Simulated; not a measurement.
The cost of calculations on C20H6F6S6

C20H6F6S6 has 38 atoms, and is taken here with a charge of −1 and with spin multiplicity 2. A run at the PBE0-D4/def2-TZVP level (1064 basis functions) finished in 15 s, on one NVIDIA H100 GPU and 2 threads of an AMD EPYC 7R13 (Zen 3). Every run below took under a minute.

Neighbour distances: C–S 1.74 to 1.77 Å, C–F 1.35 to 1.36 Å, C–C 1.38 to 1.50 Å, C–H 1.10 Å. Single points, run with an electronic-structure code. Settings: def2-TZVP (1064 functions); unrestricted; no search from other starts; density fitting. Hardware for each run: one NVIDIA H100 GPU and 2 threads of an AMD EPYC 7R13 (Zen 3).

Method   Energy (hartree)  Wall time  Notes
PBE-D4   −3752.25040       10 s       started from an earlier run
PBE0-D4  −3752.44231       15 s

No ratio is drawn from the two times, since the runs differ in settings.

The PBE0-D4 run was launched with:
    dft run in.yaml --threads 2 --pin off --events-out ev --progress --plain --max-ram 20480MiB --backend cuda --devices 0, --max-vram 18GiB

Times are wall-clock times, each measured once on a host shared with other jobs, which makes it rough. Other jobs may have used the GPU too. The times of the program are those of a development build of December 2026. The results hold for the settings shown, and need not be converged.
